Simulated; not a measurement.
# The cost of calculations on Cr3AlN4

The system is a crystal of composition Cr3AlN4. A relaxation of cell and atoms at the r²SCAN level (8 atoms, 8×12×6 k mesh) finished in 32 min, on 2 threads of an Arm Neoverse V1.

Starting cell: 8 atoms, space group Pm, edges of 5.082, 3.132 and 5.606 Å, angles of 90°, 90.5° and 90°, 11.15 Å³ per atom. Relaxation of cell and atoms, run with an electronic-structure code. Further output: populations. Settings: plane waves to 500 eV with PAW; an 8×12×6 k mesh; spin-polarised. r²SCAN took 32 min on 2 threads of an Arm Neoverse V1. Result: relaxed volume 11.14 Å³/atom, no gap, net moment 8.99 μB.

Another cell: 8 atoms, space group Pm, edges of 5.357, 3.297 and 5.708 Å, angles of 90°, 12.60 Å³ per atom. Single point with forces, stress and populations, computed with an electronic-structure code. Settings: plane waves to 420 eV with PAW; a 4×6×4 k mesh; spin-polarised. PBEsol took 32 s on 2 threads of an Arm Neoverse V1. Result: no gap, pressure −22.0 GPa, largest force 0.540 eV/Å, net moment 8.82 μB.

The forces show that the atoms are well away from equilibrium.

The r²SCAN run was launched with `dft run input.yaml --threads 2 --pin off --max-ram 5120MiB --backend cpu --events-out ev --progress --plain --runs-dir out`.

Each time is the wall time of a single run on a shared host, where other jobs can slow it. The times of the program are those of a development build of December 2026. With spin, its times can include a search for a lower state. Some runs may not have reached the lowest state. The results hold for the settings shown, and need not be converged.
